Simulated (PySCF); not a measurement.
# NaHS: results and run times by method

The system is NaHS in a periodic box. A run at the G₀W₀@PBE0 level (3 atoms, 1×1×1 k mesh) finished in 16 s in PySCF, on 2 threads of an Intel Xeon at 2.7 GHz, building on an earlier run.

Cell: 3 atoms, edges of 12.000, 11.000 and 11.000 Å, angles of 90°. Single points, run with PySCF 2.14.0. Settings: Gaussian basis 6-31g* (all-electron); a 1×1×1 k mesh; no spin polarisation; integrals read from an earlier run. Each one ran with 2 threads of an Intel Xeon at 2.7 GHz.
- RPA@PBE (6 frozen bands; time includes a second solve with a finite-size correction): 25 s; correlation energy −2.057 eV/atom
- G₀W₀@PBE0 (6 frozen bands): 16 s; gap 5.99 eV

No ratio is drawn from the two times, because of a start from an earlier run. The 5.99 eV of G₀W₀@PBE0 is a quasiparticle gap; its starting point has 3.49 eV.

The G₀W₀@PBE0 run was launched with `OMP_NUM_THREADS=2 python -u run.py > log`.

Times are wall-clock times, each measured once on a shared host, where other jobs can slow it. Gaps lie between the cell's highest filled and lowest empty level on the k mesh. Results belong to these settings; their convergence is not shown here.
